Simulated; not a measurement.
What BLYP and CCSD(T) cost for C2H4ClFO2

C2H4ClFO2 (SMILES COC(O)(F)Cl) has 10 atoms, and is taken here as neutral and with spin multiplicity 1. A run at the CCSD(T)/def2-TZVPP level (253 basis functions) needed 4.3 min, on 4 threads of an Arm Neoverse V2. Every run below took under five minutes.

Neighbour distances include: C–Cl 1.79 Å, C–F 1.35 Å, C–O 1.36 to 1.43 Å, O–H 0.96 Å. Single points, computed with an electronic-structure code. Hardware for each run: 4 threads of an Arm Neoverse V2.

Method     Basis                       Energy (hartree)  Correlation energy (hartree)  HOMO–LUMO gap (eV)  Dipole (D)  Wall time  Notes
BLYP-D4    def2-TZVPP (253 functions)  −789.20673        –                             6.44                –           2.1 s
revPBE-D4  def2-TZVPP (253 functions)  −789.09511        –                             6.52                –           2.1 s
B97M-V     def2-TZVPP (253 functions)  −789.06180        –                             7.41                –           9.0 s
r²SCAN-D4  def2-TZVPP (253 functions)  −789.07728        –                             7.16                2.68        5.5 s      also forces
HSE06-D4   def2-TZVPP (253 functions)  −788.74962        –                             8.49                –           3.5 s
LC-ωPBE    def2-TZVPP (253 functions)  −788.94976        –                             14.51               –           2.7 s
PBE0-D4    def2-TZVPP (253 functions)  −788.77257        –                             9.29                –           3.2 s
B2PLYP     def2-TZVPP (253 functions)  −788.91254        –                             –                   –           6.0 s      10 frozen orbitals
MP2        def2-QZVPP (475 functions)  −788.25419        −1.35129                      –                   –           23 s       10 frozen orbitals
RPA@PBE    def2-TZVPP (253 functions)  −788.73822        −1.93688                      –                   –           6.0 s      10 frozen orbitals
CCSD(T)    def2-TZVPP (253 functions)  −788.20247        −1.32694                      –                   –           4.3 min    10 frozen orbitals

With matching settings and hardware, B2PLYP/def2-TZVPP took about 2.8 times as long as BLYP-D4/def2-TZVPP, RPA@PBE/def2-TZVPP about 2.8 times and CCSD(T)/def2-TZVPP about 120 times. No ratio to BLYP-D4/def2-TZVPP is drawn for r²SCAN-D4/def2-TZVPP or MP2/def2-QZVPP, since the runs differ in settings.

The CCSD(T)/def2-TZVPP run was launched with:
    dft run in.yaml --threads 4 --pin off --events-out ev --progress --plain --max-ram 10444MiB

Times are wall-clock times, each measured once on a shared host, where other jobs can slow it. The times of the program are those of a development build of December 2026. Unless noted, its times include a search for a lower state from other starts. Results belong to these settings; their convergence is not shown here.
